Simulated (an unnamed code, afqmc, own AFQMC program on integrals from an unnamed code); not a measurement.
# ScO2F2 at 8 levels of theory: results, times and hardware

ScO2F2 has 5 atoms, and is taken here as neutral and with spin multiplicity 2. A run at the CCSD(T)/def2-QZVPP level (321 basis functions) took 22 s in the unnamed code, on one NVIDIA H100 GPU and 1 thread of an AMD EPYC 7R13 (Zen 3).

Neighbour distances: Sc–F 1.84 Å, Sc–O 2.05 Å, O–O 1.31 Å. Single points, computed with the unnamed code. Settings: unrestricted. Each run used one NVIDIA H100 GPU and 1 thread of an AMD EPYC 7R13 (Zen 3).

| Method | Basis | Energy (hartree) | Correlation energy (hartree) | Wall time | Notes |
| --- | --- | --- | --- | --- | --- |
| PBE | def2-TZVP (169 functions) | −1110.58780 | – | 3.1 s |  |
| r²SCAN | def2-TZVP (169 functions) | −1110.95550 | – | 2.8 s |  |
| B3LYP | def2-TZVP (169 functions) | −1111.14841 | – | 2.2 s |  |
| PBE0 | def2-TZVP (169 functions) | −1110.59265 | – | 2.8 s |  |
| ωB97M-V | def2-TZVP (169 functions) | −1111.00079 | – | 6.0 s |  |
| B2PLYP | def2-TZVP (169 functions) | −1110.70779 | – | 3.1 s | 13 frozen orbitals |
| CCSD(T) | def2-TZVPP (188 functions) | −1109.73354 | −1.07189 | 6.0 s | 13 frozen orbitals |
| CCSD(T) | def2-QZVPP (321 functions) | −1109.84822 | −1.15681 | 22 s | 13 frozen orbitals |

No ratio to PBE/def2-TZVP is drawn for the higher levels, because of different settings or searches for a lower state.

Another geometry was used too. Neighbour distances: Sc–F 1.84 to 2.00 Å, Sc–O 2.05 Å, O–O 1.31 Å. The geometry need not be a minimum. Single point, computed with afqmc (an in-house AFQMC program). Settings: def2-SVP (87 functions); unrestricted; 29 correlated electrons; integrals made beforehand; AFQMC/CISD (phaseless, with the CISD trial state; statistical error 0.45 millihartree). Result: energy −1108.93002 hartree.

The CCSD(T)/def2-QZVPP run was launched with `dft run in.yaml --threads 1 --pin off --events-out ev --progress --plain --max-ram 24576MiB --backend cuda --devices 0, --max-vram 18GiB`.

Times are wall-clock times, each measured once on a shared host, where other jobs can slow it. Other jobs may have used the GPU too. The unnamed code was a development build of December 2026, and later builds may differ in speed. Unless noted, its times include a search for a lower state from other starts. Results belong to these settings; their convergence is not shown here.
